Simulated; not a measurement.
# Timings for ZrH3Se3Cl: r²SCANh and PBE0

ZrH3Se3Cl has 8 atoms, and is taken here with a charge of +1 and with spin multiplicity 2. A run at the PBE0/def2-SVPD level (208 basis functions) took 70 s, on 2 threads of an Arm Neoverse V1.

Neighbour distances: Zr–Se 2.55 to 2.56 Å, Zr–Cl 2.33 Å, Se–H 1.48 Å. Single point, computed with an electronic-structure code. Settings: def2-SVPD (208 functions); unrestricted; core potential. PBE0 took 70 s on 2 threads of an Arm Neoverse V1. Result: energy −7711.57626 hartree.

Another geometry was used too. Neighbour distances: Zr–Se 2.55 to 2.56 Å, Zr–Cl 2.32 Å, Se–H 1.47 to 1.48 Å. Single point, run with an electronic-structure code. Settings: cc-pVTZ-DK (282 functions); unrestricted. r²SCANh-D3(BJ)-ATM took 69 s on 4 threads of an Intel Xeon 6975P-C (Granite Rapids). Result: energy −11351.25270 hartree.

The PBE0/def2-SVPD run was launched with `dft run input.yaml --threads 2 --pin off --max-ram 6090MiB --events-out events.jsonl --progress --plain --runs-dir runs`.

Times are wall-clock times, each measured once on a shared host, where other jobs can slow it. The times of the program are those of a development build of December 2026. Unless noted, its times include a search for a lower state from other starts. Results belong to these settings; their convergence is not shown here.
